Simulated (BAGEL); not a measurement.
# How long does B3LYP take for C3H6Al?

C3H6Al (SMILES [AlH3-][CH]1C=C1) has 10 atoms, and is taken here with a charge of −1 and with spin multiplicity 1. A run at the B3LYP/cc-pVDZ level (90 basis functions) finished in 20 s in BAGEL, on 1 thread of an Arm Neoverse V1. Every run below took under a minute.

Neighbour distances: Al–C 2.04 Å, C–C 1.29 to 1.53 Å, Al–H 1.62 Å, C–H 1.07 to 1.12 Å. Single points, computed with BAGEL 1.2.2. Settings: cc-pVDZ (90 functions); density fitting with qzvpp-jkfit. Each run used 1 thread of an Arm Neoverse V1.

| Method | Energy (hartree) | HOMO–LUMO gap (eV) | Wall time |
| --- | --- | --- | --- |
| HF | −358.89918 | 12.08 | 1.4 s |
| B3LYP | −360.28779 | 5.31 | 20 s |
| PBE0 | −359.99998 | 5.73 | 15 s |

No ratio to HF is drawn for B3LYP or PBE0, because of a very short run.

The B3LYP run was launched with `BAGEL_NUM_THREADS=1 BAGEL calc.json > calc.out`.

Each time is the wall time of a single run on a host shared with other jobs, which makes it rough. The results hold for the settings shown, and need not be converged.
